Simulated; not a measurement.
# CH5ISi: results and run times by method

CH5ISi (SMILES [SiH3]CI) has 8 atoms, and is taken here as neutral and with spin multiplicity 1. A run at the CCSD(T)/def2-TZVPP level (193 basis functions) finished in 52 s, on 2 threads of an Intel Xeon at 2.6 GHz.

Neighbour distances: C–I 2.14 Å, Si–C 1.88 Å, Si–H 1.48 to 1.49 Å, C–H 1.09 Å. Single points, computed with an electronic-structure code. Settings: core potential. Each one ran with 2 threads of an Intel Xeon at 2.6 GHz.

| Method | Basis | Energy (hartree) | Correlation energy (hartree) | HOMO–LUMO gap (eV) | Dipole (D) | Wall time | Notes |
| --- | --- | --- | --- | --- | --- | --- | --- |
| LDA | def2-TZVPP (193 functions) | −626.34828 | – | 4.10 | – | 1.9 s |  |
| BLYP-D4 | def2-TZVPP (193 functions) | −628.25907 | – | 4.10 | – | 2.0 s |  |
| B97M-V | def2-TZVPP (193 functions) | −628.24488 | – | 4.68 | – | 8.0 s |  |
| r²SCAN-D4 | def2-TZVPP (193 functions) | −628.39689 | – | 4.63 | 1.43 | 4.1 s | also forces |
| HSE06-D4 | def2-TZVPP (193 functions) | −628.16576 | – | 5.41 | – | 3.0 s |  |
| PBE0-D4 | def2-TZVPP (193 functions) | −628.17718 | – | 6.18 | – | 2.7 s |  |
| r²SCAN0-D4 | def2-TZVPP (193 functions) | −628.36585 | – | 6.47 | – | 4.3 s |  |
| B2PLYP | def2-TZVPP (193 functions) | −628.00450 | – | – | – | 5.0 s | 10 frozen orbitals |
| MP2 | def2-QZVPP (359 functions) | −627.40544 | −0.99747 | – | – | 19 s | 10 frozen orbitals |
| RPA@PBE | def2-TZVPP (193 functions) | −627.54263 | −1.18460 | – | – | 4.3 s | 10 frozen orbitals |
| CCSD(T) | def2-TZVPP (193 functions) | −627.22876 | −0.83318 | – | – | 52 s | 10 frozen orbitals |

With matching settings and hardware, B2PLYP/def2-TZVPP took about 2.6 times as long as LDA/def2-TZVPP, RPA@PBE/def2-TZVPP about 2.2 times and CCSD(T)/def2-TZVPP about 27 times. No ratio to LDA/def2-TZVPP is drawn for r²SCAN-D4/def2-TZVPP or MP2/def2-QZVPP, since the runs differ in settings.

The CCSD(T)/def2-TZVPP run was launched with `dft run in.yaml --threads 2 --pin off --events-out ev --progress --plain --max-ram 4352MiB`.

Each time is the wall time of a single run on a shared host, where other jobs can slow it. The program was a development build of December 2026, and later builds may differ in speed. Unless noted, its times include a search for a lower state from other starts. The results hold for the settings shown, and need not be converged.
